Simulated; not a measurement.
# Timings for Rb3Ba: PBE, r²SCAN and more

The system is a crystal of composition Rb3Ba. A relaxation of cell and atoms at the r²SCAN level (4 atoms, 6×6×6 k mesh) took 1.8 min, on 2 threads of an Arm Neoverse V1. Every run below took under five minutes.

Starting cell: 4 atoms, space group I4/mmm, edges of 8.779 Å, angles of 134.8°, 134.8° and 65.8°, 83.79 Å³ per atom. Relaxations of cell and atoms, run with an electronic-structure code. Settings: a 6×6×6 k mesh; no spin polarisation. Each run used 2 threads of an Arm Neoverse V1.

| Method | Basis | Relaxed volume (Å³/atom) | Gap (eV) | Wall time | Notes |
| --- | --- | --- | --- | --- | --- |
| PBE | PAW, 420 eV | 83.28 | none | 34 s | also fields on a grid |
| revPBE | PAW, 420 eV | 89.96 | none | 37 s | also fields on a grid |
| r²SCAN | PAW, 500 eV | 86.96 | none | 1.8 min |  |

No ratio to PBE is drawn for r²SCAN, since the runs differ in settings.

The r²SCAN run was launched with `dft run input.yaml --threads 2 --pin off --max-ram 5632MiB --backend cpu --events-out ev --progress --plain --runs-dir out`.

Each time is the wall time of a single run on a host shared with other jobs, which makes it rough. The times of the program are those of a development build of December 2026. Results belong to these settings; their convergence is not shown here.
